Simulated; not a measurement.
# How long does CCSD(T) take for K3Na3?

K3Na3 has 6 atoms, and is taken here as neutral and with spin multiplicity 1. A run at the CCSD(T)/def2-SVP level (117 basis functions) needed 47 s, on 4 threads of an Intel Xeon at 2.5 GHz, building on an earlier run. Every run below took under a minute.

Neighbour distances: K–K 4.60 Å, K–Na 3.88 to 4.31 Å, Na–Na 3.47 to 3.48 Å. Single points, computed with an electronic-structure code. Settings: no search from other starts. Each one ran with 4 threads of an Intel Xeon at 2.5 GHz.

| Method | Basis | Energy (hartree) | Correlation energy (hartree) | HOMO–LUMO gap (eV) | Dipole (D) | Wall time | Notes |
| --- | --- | --- | --- | --- | --- | --- | --- |
| LDA | def2-TZVP (195 functions) | −2278.93449 | – | 0.85 | – | 3.2 s | started from an earlier run |
| PBE | def2-TZVP (195 functions) | −2285.67448 | – | 0.84 | – | 6.5 s | started from an earlier run |
| B97M-V | def2-TZVP (195 functions) | −2286.09704 | – | 0.79 | – | 23 s | started from an earlier run |
| r²SCAN | def2-TZVP (195 functions) | −2286.44933 | – | 0.91 | 1.73 | 14 s | started from an earlier run; also forces |
| HF | 6-31G (120 functions) | −2282.89390 | – | 3.31 | – | 4.1 s |  |
| HSE06 | def2-TZVP (195 functions) | −2285.81616 | – | 0.99 | – | 10 s | started from an earlier run |
| PBE0 | def2-TZVP (195 functions) | −2285.85374 | – | 1.54 | – | 9.0 s | started from an earlier run |
| ωB97M-V | def2-TZVP (195 functions) | −2286.52410 | – | 3.31 | – | 30 s | started from an earlier run |
| MP2 | def2-TZVP (195 functions) | −2284.07619 | −1.04881 | – | – | 13 s | 18 frozen orbitals; started from an earlier run |
| RPA@PBE | def2-TZVP (195 functions) | −2284.62640 | −1.62894 | – | – | 13 s | 18 frozen orbitals; started from an earlier run |
| CCSD(T) | def2-SVP (117 functions) | −2282.87914 | −0.25558 | – | – | 47 s | 18 frozen orbitals; started from an earlier run |

No ratio to PBE/def2-TZVP is drawn for the higher levels, because of different settings or a start from an earlier run.

The CCSD(T)/def2-SVP run was launched with `dft run in.yaml --threads 4 --pin off --events-out ev --progress --plain --max-ram 3916MiB`.

Each time is the wall time of a single run on a host shared with other jobs, which makes it rough. The times of the program are those of a development build of December 2026. Results belong to these settings; their convergence is not shown here.
